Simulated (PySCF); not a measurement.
# The cost of calculations on C2H7BBrN

C2H7BBrN (SMILES CCNBBr) has 12 atoms, and is taken here as neutral and with spin multiplicity 1. A run at the MP2/6-31G* level (102 basis functions) finished in 32 s in PySCF, on 1 thread of an Arm Neoverse V1. Every run below took under ten minutes.

Neighbour distances include: B–Br 1.89 Å, C–N 1.45 Å, C–C 1.53 Å, B–N 1.37 Å. Single points with forces, run with PySCF 2.14.0. Hardware for each run: 1 thread of an Arm Neoverse V1.

| Method | Basis | Energy (hartree) | Correlation energy (hartree) | HOMO–LUMO gap (eV) | Dipole (D) | Wall time | Notes |
| --- | --- | --- | --- | --- | --- | --- | --- |
| BP86 | def2-TZVP (214 functions) | −2734.58734 | – | 5.57 | 3.06 | 5.3 min |  |
| HF | pcseg-1 (118 functions) | −2731.06850 | – | 14.34 | 3.16 | 24 s |  |
| B3LYP | 6-31G* (102 functions) | −2733.98281 | – | 7.54 | 3.22 | 59 s |  |
| PBE0 | def2-SVP (123 functions) | −2733.34083 | – | 7.88 | 3.07 | 76 s |  |
| MP2 | 6-31G* (102 functions) | −2731.87431 | −0.74938 | – | – | 32 s | 13 frozen orbitals |

With matching settings and hardware, MP2/6-31G* took about 0.53 times as long as B3LYP/6-31G*. A ratio under one can come from fewer iterations or a quieter host.

The MP2/6-31G* run was launched with `OMP_NUM_THREADS=1 python calc.py`.

Times are wall-clock times, each measured once on a shared host, where other jobs can slow it. The results hold for the settings shown, and need not be converged.
